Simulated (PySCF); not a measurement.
# C4H7 at 3 levels of theory: results, times and hardware

C4H7 (SMILES C=[C]CC) has 11 atoms, and is taken here as neutral and with spin multiplicity 2. A run at the PBE0-D3(BJ)/cc-pVTZ level (218 basis functions) took 18 s in PySCF, on 1 thread of an Arm Neoverse V1.

Neighbour distances: C–C 1.31 to 1.53 Å, C–H 1.10 to 1.11 Å. Single points, run with PySCF 2.14.0 (with in-house routines). Settings: unrestricted; density fitting. Hardware for each run: 1 thread of an Arm Neoverse V1.

| Method | Basis | Energy (hartree) | Dipole (D) | Wall time |
| --- | --- | --- | --- | --- |
| BLYP-D3(BJ) | def2-TZVP (166 functions) | −156.52603 | 0.90 | 14 s |
| r²SCAN-D3(BJ) | def2-TZVP (166 functions) | −156.49865 | 0.92 | 35 s |
| PBE0-D3(BJ) | def2-TZVP (166 functions) | −156.40329 | 0.92 | 11 s |
| PBE0-D3(BJ) | cc-pVTZ (218 functions) | −156.40102 | 0.90 | 18 s |

At the same numerical settings on the same kind of machine, PBE0-D3(BJ)/def2-TZVP took about 0.79 times as long as BLYP-D3(BJ)/def2-TZVP. A ratio under one can come from fewer iterations or a quieter host. No ratio to BLYP-D3(BJ)/def2-TZVP is drawn for r²SCAN-D3(BJ)/def2-TZVP or PBE0-D3(BJ)/cc-pVTZ, since the runs differ in settings.

Times are wall-clock times, each measured once on a shared host, where other jobs can slow it. Results belong to these settings; their convergence is not shown here.
